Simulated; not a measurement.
# How long does CCSD(T) take for C3H10SSi?

C3H10SSi (SMILES CC(C)[SiH2]S) has 15 atoms, and is taken here as neutral and with spin multiplicity 1. A run at the CCSD(T)/def2-SVP level (128 basis functions) finished in 20 s, on 2 threads of an Arm Neoverse V1. Every run below took under a minute.

Neighbour distances include: Si–S 2.16 Å, Si–C 1.89 Å, C–C 1.53 Å, S–H 1.35 Å. Single points, computed with an electronic-structure code. Each run used 2 threads of an Arm Neoverse V1.

| Method | Basis | Energy (hartree) | Correlation energy (hartree) | Wall time | Notes |
| --- | --- | --- | --- | --- | --- |
| MP2 | def2-TZVPP (317 functions) | −806.83198 | −0.84085 | 12 s | 13 frozen orbitals |
| CCSD(T) | def2-SVP (128 functions) | −806.39184 | −0.76996 | 20 s | 13 frozen orbitals |

No cost ratio is given, since the runs differ in settings.

Another geometry was used too. Neighbour distances include: Si–S 2.15 Å, Si–C 1.91 Å, C–C 1.53 Å, S–H 1.33 Å. Single point, computed with an electronic-structure code. Settings: def2-SVP (128 functions); no search from other starts. r²SCAN-D4 took 2.9 s on 2 threads of an Arm Neoverse V1. Result: energy −807.62004 hartree.

The CCSD(T)/def2-SVP run was launched with `dft run input.yaml --threads 2 --pin off --max-ram 4350MiB --events-out events.jsonl --progress --plain --runs-dir runs`.

Each time is the wall time of a single run on a host shared with other jobs, which makes it rough. The program was a development build of December 2026, and later builds may differ in speed. Unless noted, its times include a search for a lower state from other starts. The results hold for the settings shown, and need not be converged.
